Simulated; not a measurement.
# The cost of calculations on WN4H6

WN4H6 has 11 atoms, and is taken here as neutral and with spin multiplicity 3, which need not be its ground state. A run at the CCSD(T)/def2-SVP level (118 basis functions) finished in 2.5 min, on 2 threads of an Arm Neoverse V2.

Neighbour distances: W–N 1.78 to 1.97 Å, N–H 1.02 Å. Single points, run with an electronic-structure code. Settings: def2-TZVP (200 functions); unrestricted; no search from other starts; core potential. Hardware for each run: 4 threads of an Arm Neoverse V2.

| Method | Energy (hartree) | Wall time | Notes |
| --- | --- | --- | --- |
| PBE-D4 | −289.58035 | 5.5 s | started from an earlier run |
| r²SCAN-D4 | −289.70038 | 11 s | started from an earlier run |
| PBE0-D4 | −289.50983 | 18 s |  |

No ratio to PBE-D4 is drawn for r²SCAN-D4 or PBE0-D4, because of different settings or a start from an earlier run.

Another geometry was used too. Neighbour distances: W–N 1.77 to 1.99 Å, N–H 1.02 to 1.03 Å. Single points, run with an electronic-structure code. Settings: unrestricted; core potential. Each one ran with 2 threads of an Arm Neoverse V2.

| Method | Basis | Energy (hartree) | Correlation energy (hartree) | Wall time | Notes |
| --- | --- | --- | --- | --- | --- |
| MP2 | def2-TZVPP (264 functions) | −289.08703 | −1.29508 | 27 s | 4 frozen orbitals |
| CCSD(T) | def2-SVP (118 functions) | −288.54076 | −1.05078 | 2.5 min | 4 frozen orbitals |

No cost ratio is given, since the runs differ in settings.

The CCSD(T)/def2-SVP run was launched with `dft run input.yaml --threads 2 --pin off --max-ram 5220MiB --events-out events.jsonl --progress --plain --runs-dir runs`.

Times are wall-clock times, each measured once on a host shared with other jobs, which makes it rough. The times of the program are those of a development build of December 2026. Unless noted, its times include a search for a lower state from other starts. Results belong to these settings; their convergence is not shown here.
